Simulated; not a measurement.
# What HSE06 and PBE0 cost for C3H8O2

C3H8O2 has 13 atoms, and is taken here with a charge of +1 and with spin multiplicity 2. A run at the PBE0/def2-SVPD level (170 basis functions) took 15 s, on 2 threads of an AMD EPYC 9R45 (Zen 5). Every run below took under a minute.

Neighbour distances: C–O 1.41 Å, C–C 1.52 Å, O–H 0.96 Å, C–H 1.09 Å. Single point, run with an electronic-structure code. Settings: 6-31++G** (138 functions); restricted open-shell. HSE06-D3(BJ) took 4.4 s on 4 threads of an Arm Neoverse V2. Result: energy −268.91828 hartree.

Another geometry was used too. Neighbour distances: C–O 1.40 Å, C–C 1.51 to 1.53 Å, O–H 0.96 Å, C–H 1.10 to 1.11 Å. Single point, computed with an electronic-structure code. Settings: def2-SVPD (170 functions); unrestricted. PBE0 took 15 s on 2 threads of an AMD EPYC 9R45 (Zen 5). Result: energy −268.71497 hartree.

The PBE0/def2-SVPD run was launched with `dft run input.yaml --threads 2 --pin off --max-ram 4350MiB --events-out events.jsonl --progress --plain --runs-dir runs`.

Each time is the wall time of a single run on a host shared with other jobs, which makes it rough. The program was a development build of December 2026, and later builds may differ in speed. Unless noted, its times include a search for a lower state from other starts. Results belong to these settings; their convergence is not shown here.
